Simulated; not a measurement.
Si2N2H10 at 2 levels of theory: results, times and hardware

Si2N2H10 has 14 atoms, and is taken here as neutral and with spin multiplicity 1. A geometry optimisation at the B3LYP-D4/6-31G level (64 basis functions) took 85 s, on 1 thread of an Arm Neoverse V1. Every run below took under five minutes.

Neighbour distances at the start: Si–N 1.72 to 1.73 Å, Si–H 1.46 to 1.47 Å, N–H 1.01 Å. No bond of normal length joins SiNH5 and SiNH5, which come within 2.37 Å. Geometry optimisation, run with an electronic-structure code. Settings: 6-31G (64 functions). B3LYP-D4 took 85 s on 1 thread of an Arm Neoverse V1. Result: energy −694.43845 hartree, dipole 2.53 D.

Neighbour distances at the start: Si–N 1.74 to 1.79 Å, Si–H 1.49 to 1.51 Å, N–H 1.01 to 1.03 Å. No bond of normal length joins SiNH5 and SiNH5, which come within 2.05 Å. Geometry optimisation, run with an electronic-structure code. Settings: cc-pVDZ (114 functions). r²SCAN-D4 took 18 s on 4 threads of an AMD EPYC 9R45 (Zen 5). Result: energy −694.39696 hartree, dipole 2.74 D.

The B3LYP-D4/6-31G run was launched with:
    dft run input.yaml --threads 1 --pin off --max-ram 2048MiB --backend cpu --events-out ev --progress --plain --runs-dir out

Times are wall-clock times, each measured once on a shared host, where other jobs can slow it. The times of the program are those of a development build of December 2026. Unless noted, its times include a search for a lower state from other starts. The results hold for the settings shown, and need not be converged.
